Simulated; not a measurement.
# The cost of calculations on C5H9FS2

C5H9FS2 (SMILES CCCC1SSC1F) has 17 atoms, and is taken here as neutral and with spin multiplicity 1. A run at the r²SCAN-D4/def2-SVP level (165 basis functions) took 3.3 s, on 4 threads of an Arm Neoverse V1. Every run below took under ten seconds.

Neighbour distances include: S–S 2.09 Å, C–S 1.84 to 1.85 Å, C–F 1.36 Å, C–C 1.52 to 1.53 Å. Single points, run with an electronic-structure code. Hardware for each run: 4 threads of an Arm Neoverse V1.
- r²SCAN-D4 (def2-SVP, 165 functions; no search from other starts): 3.3 s; energy −1091.46898 hartree
- HF (STO-3G, 57 functions): 0.30 s; energy −1076.67572 hartree

No ratio is drawn from the two times, since the runs differ in settings.

The r²SCAN-D4/def2-SVP run was launched with `dft run input.yaml --threads 4 --pin off --max-ram 7830MiB --events-out events.jsonl --progress --plain --runs-dir runs`.

Each time is the wall time of a single run on a host shared with other jobs, which makes it rough. The program was a development build of December 2026, and later builds may differ in speed. Unless noted, its times include a search for a lower state from other starts. Results belong to these settings; their convergence is not shown here.
